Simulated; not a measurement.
# Cd7H20S7: results and run times by method

Cd7H20S7 has 34 atoms, and is taken here with a charge of −1 and with spin multiplicity 2. A run at the B2PLYP/def2-TZVP level (659 basis functions) needed 20 s, on one NVIDIA H100 GPU and 2 threads of an AMD EPYC 7R13 (Zen 3), building on an earlier run.

Neighbour distances: Cd–S 2.59 to 3.06 Å, Cd–H 1.69 to 1.70 Å, S–H 1.36 Å, H–H 0.77 Å. No bond of normal length joins Cd7H16S7, H2 and H2, which come within 2.74 Å. Single points, run with an electronic-structure code. Settings: def2-TZVP (659 functions); unrestricted; no search from other starts; density fitting; core potential. Each one ran with one NVIDIA H100 GPU and 2 threads of an AMD EPYC 7R13 (Zen 3).

| Method | Energy (hartree) | Wall time | Notes |
| --- | --- | --- | --- |
| PBE-D4 | −3972.81799 | 20 s | started from an earlier run |
| PBE0-D4 | −3972.98178 | 35 s |  |
| B2PLYP | −3971.98259 | 20 s | 35 frozen orbitals; started from an earlier run |

No ratio to PBE-D4 is drawn for PBE0-D4 or B2PLYP, because of different settings or a start from an earlier run. The highest filled level lies above zero in at least one run, where the extra charge is then held only by the finite basis.

The B2PLYP run was launched with `dft run in.yaml --threads 2 --pin off --events-out ev --progress --plain --max-ram 32768MiB --backend cuda --devices 0, --max-vram 18GiB`.

Times are wall-clock times, each measured once on a shared host, where other jobs can slow it. Other jobs may have used the GPU too. The program was a development build of December 2026, and later builds may differ in speed. The results hold for the settings shown, and need not be converged.
